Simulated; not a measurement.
# C4H5ClO2 at 2 levels of theory: results, times and hardware

C4H5ClO2 (SMILES C=C(Cl)COC=O) has 12 atoms, and is taken here as neutral and with spin multiplicity 1. A run at the r²SCAN-D4/def2-SVP level (127 basis functions) needed 2.1 s, on 2 threads of an Intel Xeon at 2.7 GHz. Every run below took under ten seconds.

Neighbour distances: C–Cl 1.73 Å, C–O 1.19 to 1.42 Å, C–C 1.32 to 1.50 Å, C–H 1.07 to 1.10 Å. Single points, computed with an electronic-structure code. Each run used 2 threads of an Intel Xeon at 2.7 GHz.

| Method | Basis | Energy (hartree) | Wall time | Notes |
| --- | --- | --- | --- | --- |
| r²SCAN-D4 | def2-SVP (127 functions) | −765.49100 | 2.1 s | no search from other starts |
| HF | STO-3G (44 functions) | −754.72960 | 0.37 s |  |

No cost ratio is given, since the runs differ in settings.

The r²SCAN-D4/def2-SVP run was launched with `dft run input.yaml --threads 2 --pin off --max-ram 4350MiB --events-out events.jsonl --progress --plain --runs-dir runs`.

Times are wall-clock times, each measured once on a host shared with other jobs, which makes it rough. The program was a development build of December 2026, and later builds may differ in speed. Unless noted, its times include a search for a lower state from other starts. The results hold for the settings shown, and need not be converged.
